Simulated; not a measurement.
# What PBE and PBE0 cost for CHOSi

CHOSi has 4 atoms, and is taken here with a charge of +1 and with spin multiplicity 1. A geometry optimisation at the PBE0-D4/def2-SVP level (51 basis functions) needed 30 s, on 1 thread of an Arm Neoverse N1. Every run below took under a minute.

Neighbour distances at the start: Si–O 1.53 Å, Si–C 1.76 Å, Si–H 1.44 Å. Geometry optimisation, computed with an electronic-structure code. Settings: def2-SVP (51 functions). PBE0-D4 took 30 s on 1 thread of an Arm Neoverse N1. Result: energy −402.43311 hartree.

Neighbour distances at the start: Si–O 1.77 Å, Si–C 2.06 Å, Si–H 1.52 Å. Geometry optimisation, computed with an electronic-structure code. Settings: def2-SVP (51 functions). PBE-D4 took 12 s on 2 threads of an Arm Neoverse V1. Result: energy −402.45144 hartree.

The PBE0-D4 run was launched with `dft run input.yaml --threads 1 --pin off --max-ram 2048MiB --backend cpu --events-out ev --progress --plain --runs-dir out`.

Times are wall-clock times, each measured once on a host shared with other jobs, which makes it rough. The times of the program are those of a development build of December 2026. Unless noted, its times include a search for a lower state from other starts. Results belong to these settings; their convergence is not shown here.
